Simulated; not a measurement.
# What PBE and RPA@PBE cost for Sr4S5

Sr4S5 has 9 atoms, and is taken here as neutral and with spin multiplicity 1. A run at the RPA@PBE/def2-TZVP level (317 basis functions) needed 22 s, on 4 threads of an Arm Neoverse V1, building on an earlier run. Every run below took under a minute.

Neighbour distances: Sr–Sr 3.56 to 4.23 Å, Sr–S 2.62 to 3.04 Å, S–S 2.19 Å. Single points, run with an electronic-structure code. Settings: def2-TZVP (317 functions); no search from other starts; core potential; started from an earlier run. Each one ran with 4 threads of an Arm Neoverse V1.

| Method | Energy (hartree) | Correlation energy (hartree) | HOMO–LUMO gap (eV) | Dipole (D) | Wall time | Notes |
| --- | --- | --- | --- | --- | --- | --- |
| LDA | −2107.16021 | – | 1.47 | – | 4.6 s |  |
| PBE-D4 | −2113.54847 | – | 1.48 | 4.18 | 11 s | also forces |
| r²SCAN-D4 | −2114.32219 | – | 1.72 | – | 21 s |  |
| BHLYP-D4 | −2114.16681 | – | 4.28 | – | 18 s |  |
| PBE0-D4 | −2113.67997 | – | 3.15 | – | 18 s |  |
| ωB97M-V | −2114.03582 | – | 5.88 | – | 51 s |  |
| MP2 | −2111.17690 | −1.54349 | – | – | 16 s | 25 frozen orbitals |
| RPA@PBE | −2111.93634 | −2.41578 | – | – | 22 s | 25 frozen orbitals |

No ratio to PBE-D4 is drawn for the higher levels, since the runs differ in settings.

The RPA@PBE run was launched with `dft run in.yaml --threads 4 --pin off --events-out ev --progress --plain --max-ram 4787MiB`.

Each time is the wall time of a single run on a host shared with other jobs, which makes it rough. The times of the program are those of a development build of December 2026. Results belong to these settings; their convergence is not shown here.
